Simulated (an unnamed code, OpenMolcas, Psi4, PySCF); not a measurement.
# How long does CCSD(T) take for CH5BClN?

CH5BClN has 9 atoms, and is taken here with a charge of +1 and with spin multiplicity 2. A run at the CCSD(T)/def2-SVP level (85 basis functions) took 63 s in the unnamed code, on 1 thread of an Arm Neoverse V2.

Neighbour distances include: B–Cl 1.77 Å, C–N 1.44 Å, B–N 1.38 Å, N–H 1.01 Å. Single points, run with the unnamed code. Settings: def2-SVP (85 functions); unrestricted. Hardware for each run: 1 thread of an Arm Neoverse V2.

| Method | Energy (hartree) | Correlation energy (hartree) | Wall time | Notes |
| --- | --- | --- | --- | --- |
| PBE | −580.05099 | – | 9.9 s |  |
| revPBE | −580.28749 | – | 10 s |  |
| r²SCAN | −580.30018 | – | 20 s |  |
| HF | −578.93232 | – | 3.6 s |  |
| B3LYP | −580.42320 | – | 13 s |  |
| HSE06 | −580.08746 | – | 17 s |  |
| ωB97M-V | −580.30883 | – | 74 s |  |
| PBE-QIDH | −579.94252 | – | 18 s | 8 frozen orbitals |
| MP2 | −579.42265 | −0.49033 | 5.1 s | 8 frozen orbitals |
| RPA@PBE | −579.75312 | −0.87595 | 19 s | 8 frozen orbitals |
| CCSD(T) | −579.49493 | −0.56261 | 63 s | 8 frozen orbitals |

No ratio to PBE is drawn for the higher levels, because of different settings or searches for a lower state. MP2 gives 87 % of the correlation energy of CCSD(T).

The geometry is the same as above. Single points, run with Psi4 1.11. Settings: def2-SVP (85 functions); unrestricted.

| Method | Energy (hartree) | Correlation energy (hartree) | Hardware | Notes |
| --- | --- | --- | --- | --- |
| PBE | −580.05099 | – | 1 thread, Intel Xeon Platinum 8259CL (Cascade Lake) | also forces |
| r²SCAN | −580.30010 | – | 1 thread, Intel Xeon Platinum 8259CL (Cascade Lake) |  |
| HF | −578.93232 | – | 1 thread, Intel Xeon 6975P-C (Granite Rapids) | also forces |
| ωB97M-V | −580.27142 | – | 1 thread, AMD EPYC 9R14 (Zen 4) |  |
| B2PLYP | −580.07798 | – | 1 thread, AMD EPYC 9R14 (Zen 4) | 8 frozen orbitals; density fitting for correlation |
| MP2 | −579.42265 | −0.49033 | 1 thread, Intel Xeon 6975P-C (Granite Rapids) | 8 frozen orbitals |
| MP3 | −579.46718 | −0.53486 | 1 thread, AMD EPYC 9R14 (Zen 4) | 8 frozen orbitals |
| CCSD(T) | −579.49493 | −0.56261 | 1 thread, Intel Xeon 6975P-C (Granite Rapids) | 8 frozen orbitals |

MP2 gives 87 % of the correlation energy of CCSD(T). The T1 diagnostic reaches 0.049, so coupled cluster is less dependable here than usual.

The geometry is the same as above. Single points, computed with PySCF 2.14.0. Settings: def2-SVP (85 functions); unrestricted.

| Method | Energy (hartree) | Correlation energy (hartree) | Hardware | Notes |
| --- | --- | --- | --- | --- |
| BLYP | −580.34526 | – | 1 thread, Intel Xeon 6975P-C (Granite Rapids) |  |
| r²SCAN | −580.30017 | – | 1 thread, Intel Xeon 6975P-C (Granite Rapids) |  |
| PBE0 | −580.10191 | – | 1 thread, Intel Xeon 6975P-C (Granite Rapids) |  |
| B2PLYP | −580.11567 | – | 1 thread, Intel Xeon 6975P-C (Granite Rapids) | 8 frozen orbitals |
| CCSD(T) | −579.49493 | −0.56261 | 1 thread, Intel Xeon Platinum 8488C (Sapphire Rapids) | 8 frozen orbitals |

The geometry is the same as above. Single points, run with OpenMolcas 26.06. Settings: def2-SVP (85 functions). Each run used 1 thread of an Intel Xeon Platinum 8259CL (Cascade Lake).

| Method | Energy (hartree) | Notes |
| --- | --- | --- |
| PBE | −580.05099 | unrestricted |
| r²SCAN | −580.30018 | unrestricted |
| HF | −578.93232 | unrestricted |
| PBE0 | −580.10191 | unrestricted |
| CCSD(T) | −579.49491 | 8 frozen orbitals; restricted open-shell |

The CCSD(T) (unnamed code) run was launched with `dft run molecule.yaml --threads 1 --pin off --max-ram 3480MiB --events-out events.jsonl --progress --plain --runs-dir runs`.

Each time is the wall time of a single run on a shared host, where other jobs can slow it. The times of the unnamed code are those of a development build of December 2026. Unless noted, its times include a search for a lower state from other starts. Results belong to these settings; their convergence is not shown here.
